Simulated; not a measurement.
# BSi127C128: results and run times by method

The system is a supercell of composition BSi127C128. A run at the HSE06 level (256 atoms, 1×1×1 shifted k mesh) took 6.8 min, on one NVIDIA GB200 GPU and 8 threads of an Arm Neoverse V2.

Cell: 256 atoms, edges of 12.312, 10.663 and 20.152 Å, angles of 90°, 10.33 Å³ per atom. Single point with forces, populations and analysis of states, computed with an electronic-structure code. Settings: plane waves to 420 eV with PAW; a 1×1×1 shifted k mesh; spin-polarised; symmetry off. HSE06 took 6.8 min on one NVIDIA GB200 GPU and 8 threads of an Arm Neoverse V2. Result: largest force 0.279 eV/Å.

At one k point in this cell, the results of HSE06 may be off.

Starting cell: 256 atoms, edges of 12.312, 10.663 and 20.152 Å, angles of 90°, 10.33 Å³ per atom. Its atoms' positions may differ from those above. Relaxation of the atoms, run with an electronic-structure code. Further output: populations. Settings: plane waves to 420 eV with PAW; a 1×1×1 shifted k mesh; spin-polarised; symmetry off. PBEsol took 22 s on one NVIDIA GB200 GPU and 8 threads of an Arm Neoverse V2. Result: no gap.

The HSE06 run was launched with `dft run in.yaml --threads 8 --pin off --max-ram 118750MiB --runs-dir r --events-out ev --progress --plain --backend cuda --devices 0, --max-vram 170GiB`.

Times are wall-clock times, each measured once on a host shared with other jobs, which makes it rough. Other jobs may have used the GPU too. The times of the program are those of a development build of December 2026. With spin, its times can include a search for a lower state. The 1×1×1 mesh is coarse, and a denser one would cost more. Some runs may not have reached the lowest state. Results belong to these settings; their convergence is not shown here.
